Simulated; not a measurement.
# InGeAsH6 at 4 levels of theory: results, times and hardware

InGeAsH6 (SMILES [GeH3][AsH][InH2]) has 9 atoms, and is taken here as neutral and with spin multiplicity 1. A run at the CCSD(T)/def2-SVP level (120 basis functions) needed 15 s, on 2 threads of an Intel Xeon 6975P-C (Granite Rapids). Every run below took under a minute.

Neighbour distances include: In–As 2.63 Å, Ge–As 2.45 Å, In–H 1.74 Å, As–H 1.53 Å. Single points, run with an electronic-structure code. Settings: core potential. Each run used 2 threads of an Intel Xeon 6975P-C (Granite Rapids).
- PBE0 (def2-TZVPD, 218 functions; also forces): 8.7 s; energy −4506.08210 hartree, HOMO–LUMO gap 4.97 eV, dipole 0.46 D
- MP2 (def2-TZVPP, 230 functions; 22 frozen orbitals): 7.2 s; energy −4503.10242 hartree, correlation energy −0.83026 hartree
- CCSD(T) (def2-SVP, 120 functions; 22 frozen orbitals): 15 s; energy −4502.33814 hartree, correlation energy −0.61811 hartree

No ratio to PBE0/def2-TZVPD is drawn for MP2/def2-TZVPP or CCSD(T)/def2-SVP, since the runs differ in settings.

Another geometry was used too. Neighbour distances include: In–As 2.61 Å, Ge–As 2.39 Å, In–H 1.76 Å, As–H 1.52 Å. Single point, run with an electronic-structure code. Settings: def2-SVP (120 functions); no search from other starts; core potential. r²SCAN-D4 took 1.3 s on 2 threads of an Intel Xeon 6975P-C (Granite Rapids). Result: energy −4506.12531 hartree, HOMO–LUMO gap 4.11 eV.

The CCSD(T)/def2-SVP run was launched with `dft run input.yaml --threads 2 --pin off --max-ram 4350MiB --events-out events.jsonl --progress --plain --runs-dir runs`.

Each time is the wall time of a single run on a shared host, where other jobs can slow it. The times of the program are those of a development build of December 2026. Unless noted, its times include a search for a lower state from other starts. Results belong to these settings; their convergence is not shown here.
